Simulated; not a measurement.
# The cost of calculations on C2H3NSi

C2H3NSi has 7 atoms, and is taken here as neutral and with spin multiplicity 1. A run at the CCSD(T)/def2-TZVPP level (177 basis functions) needed 27 s, on 2 threads of an Arm Neoverse V2.

Neighbour distances: Si–C 1.76 to 1.91 Å, C–N 1.16 Å, N–H 1.00 Å, C–H 1.09 Å. Single points, run with an electronic-structure code. Settings: def2-TZVPP (177 functions). Hardware for each run: 2 threads of an Arm Neoverse V2.
- PBE-D4: 1.4 s; energy −421.90357 hartree
- r²SCAN-D4: 2.7 s; energy −422.10290 hartree
- B3LYP-D4: 2.1 s; energy −422.24035 hartree
- PBE0-D4: 2.0 s; energy −421.92562 hartree, HOMO–LUMO gap 4.35 eV
- ωB97M-V: 6.5 s; energy −422.13694 hartree
- CCSD(T) (8 frozen orbitals): 27 s; energy −421.48209 hartree, correlation energy −0.67905 hartree

At the same numerical settings on the same kind of machine, r²SCAN-D4 took about 1.9 times as long as PBE-D4, ωB97M-V about 4.7 times and CCSD(T) about 19 times.

The CCSD(T) run was launched with `dft run in.yaml --threads 2 --pin off --events-out ev --progress --plain --max-ram 4352MiB`.

Each time is the wall time of a single run on a host shared with other jobs, which makes it rough. The times of the program are those of a development build of December 2026. Unless noted, its times include a search for a lower state from other starts. The results hold for the settings shown, and need not be converged.
